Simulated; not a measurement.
# MgSi3: results and run times by method

MgSi3 has 4 atoms, and is taken here as neutral and with spin multiplicity 1. A run at the CCSD(T)/def2-TZVPP level (158 basis functions) finished in 20 s, on 4 threads of an Arm Neoverse V1, building on an earlier run. Every run below took under a minute.

Neighbour distances: Si–Si 2.25 Å, Mg–Si 2.42 to 2.72 Å. Single points, run with an electronic-structure code. Settings: no search from other starts; started from an earlier run. Hardware for each run: 4 threads of an Arm Neoverse V1.
- PBE-D4 (def2-TZVP, 143 functions; also forces): 1.4 s; energy −1067.92477 hartree, HOMO–LUMO gap 0.27 eV, dipole 4.33 D
- r²SCAN-D4 (def2-TZVP, 143 functions): 3.2 s; energy −1068.35995 hartree, HOMO–LUMO gap 0.54 eV
- LC-ωPBE (def2-TZVP, 143 functions): 2.5 s; energy −1068.05076 hartree, HOMO–LUMO gap 5.47 eV
- PBE0-D4 (def2-TZVP, 143 functions): 1.8 s; energy −1068.00398 hartree, HOMO–LUMO gap 1.64 eV
- r²SCAN0-D4 (def2-TZVP, 143 functions): 3.8 s; energy −1068.33357 hartree, HOMO–LUMO gap 1.78 eV
- CCSD(T) (def2-TZVPP, 158 functions; 16 frozen orbitals): 20 s; energy −1066.86223 hartree, correlation energy −0.58066 hartree

No ratio to PBE-D4/def2-TZVP is drawn for the higher levels, since the runs differ in settings.

The CCSD(T)/def2-TZVPP run was launched with `dft run in.yaml --threads 4 --pin off --events-out ev --progress --plain --max-ram 3916MiB`.

Each time is the wall time of a single run on a host shared with other jobs, which makes it rough. The program was a development build of December 2026, and later builds may differ in speed. The results hold for the settings shown, and need not be converged.
